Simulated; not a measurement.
Timings for CH6FInOSi: BLYP, CCSD(T) and more

CH6FInOSi (SMILES [F][InH][O]C[SiH3]) has 11 atoms, and is taken here as neutral and with spin multiplicity 1. A run at the CCSD(T)/def2-TZVPP level (269 basis functions) finished in 3.3 min, on 4 threads of an Intel Xeon Platinum 8488C (Sapphire Rapids). Every run below took under five minutes.

Neighbour distances include: In–F 1.96 Å, In–O 1.99 Å, Si–C 1.89 Å, C–O 1.41 Å. Single points, computed with an electronic-structure code. Settings: core potential. Each run used 4 threads of an Intel Xeon Platinum 8488C (Sapphire Rapids).

Method     Basis                       Energy (hartree)  Correlation energy (hartree)  HOMO–LUMO gap (eV)  Dipole (D)  Wall time  Notes
BLYP-D4    def2-TZVPP (269 functions)  −696.45408        –                             3.77                –           1.8 s
revPBE-D4  def2-TZVPP (269 functions)  −696.46713        –                             3.86                –           1.8 s
B97M-V     def2-TZVPP (269 functions)  −696.39986        –                             4.34                –           7.0 s
r²SCAN-D4  def2-TZVPP (269 functions)  −696.47207        –                             4.31                1.88        3.8 s      also forces
HSE06-D4   def2-TZVPP (269 functions)  −696.16302        –                             5.23                –           3.1 s
PBE0-D4    def2-TZVPP (269 functions)  −696.18165        –                             5.99                –           3.0 s
ωB97X-V    def2-TZVPP (269 functions)  −696.39204        –                             10.25               –           6.5 s
B2PLYP     def2-TZVPP (269 functions)  −696.05079        –                             –                   –           6.0 s      12 frozen orbitals
MP2        def2-QZVPP (503 functions)  −695.27697        −1.33696                      –                   –           20 s       12 frozen orbitals
RPA@PBE    def2-TZVPP (269 functions)  −695.53724        −1.70746                      –                   –           5.5 s      12 frozen orbitals
CCSD(T)    def2-TZVPP (269 functions)  −695.06708        −1.14868                      –                   –           3.3 min    12 frozen orbitals

With matching settings and hardware, B2PLYP/def2-TZVPP took about 3.3 times as long as BLYP-D4/def2-TZVPP, RPA@PBE/def2-TZVPP about 3.1 times and CCSD(T)/def2-TZVPP about 110 times. No ratio to BLYP-D4/def2-TZVPP is drawn for r²SCAN-D4/def2-TZVPP or MP2/def2-QZVPP, since the runs differ in settings.

The CCSD(T)/def2-TZVPP run was launched with:
    dft run in.yaml --threads 4 --pin off --events-out ev --progress --plain --max-ram 10444MiB

Times are wall-clock times, each measured once on a host shared with other jobs, which makes it rough. The times of the program are those of a development build of December 2026. Unless noted, its times include a search for a lower state from other starts. The results hold for the settings shown, and need not be converged.
